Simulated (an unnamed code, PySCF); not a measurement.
How long does CCSD(T) take for C4H5BF2S?

C4H5BF2S (SMILES FB(F)C1CC=CS1) has 13 atoms, and is taken here as neutral and with spin multiplicity 1. A run at the CCSD(T)/def2-SVP level (141 basis functions) needed 30 s in the unnamed code, on 4 threads of an Arm Neoverse V2.

Neighbour distances include: C–S 1.77 to 1.89 Å, B–F 1.32 to 1.33 Å, C–C 1.34 to 1.54 Å, B–C 1.56 Å. Single points, run with the unnamed code. Hardware for each run: 4 threads of an Arm Neoverse V2.

Method   Basis                       Energy (hartree)  Correlation energy (hartree)  Wall time  Notes
MP2      def2-TZVPP (329 functions)  −777.16460        −1.40902                      12 s       12 frozen orbitals
CCSD(T)  def2-SVP (141 functions)    −776.36724        −1.19856                      30 s       12 frozen orbitals

No cost ratio is given, since the runs differ in settings.

Another geometry was used too. Neighbour distances include: C–S 1.75 to 1.87 Å, B–F 1.32 Å, C–C 1.32 to 1.54 Å, B–C 1.58 Å. TDDFT calculation with polarisability, computed with PySCF 2.14.0 (with in-house routines). Settings: def2-SVPD (213 functions); density fitting; PBE0 (6 singlets and 2 triplets). Result: lowest singlet excitation 4.24 eV, HOMO–LUMO gap 5.61 eV.

Neighbour distances include: C–S 1.75 to 1.87 Å, B–F 1.32 Å, C–C 1.32 to 1.54 Å, B–C 1.58 Å. Single point, computed with the unnamed code. Settings: def2-SVP (141 functions); no search from other starts. r²SCAN-D4 took 1.9 s on 4 threads of an Arm Neoverse V2. Result: energy −777.64423 hartree.

The CCSD(T)/def2-SVP run was launched with:
    dft run input.yaml --threads 4 --pin off --max-ram 7830MiB --events-out events.jsonl --progress --plain --runs-dir runs

Each time is the wall time of a single run on a shared host, where other jobs can slow it. The times of the unnamed code are those of a development build of December 2026. Unless noted, its times include a search for a lower state from other starts. Results belong to these settings; their convergence is not shown here.
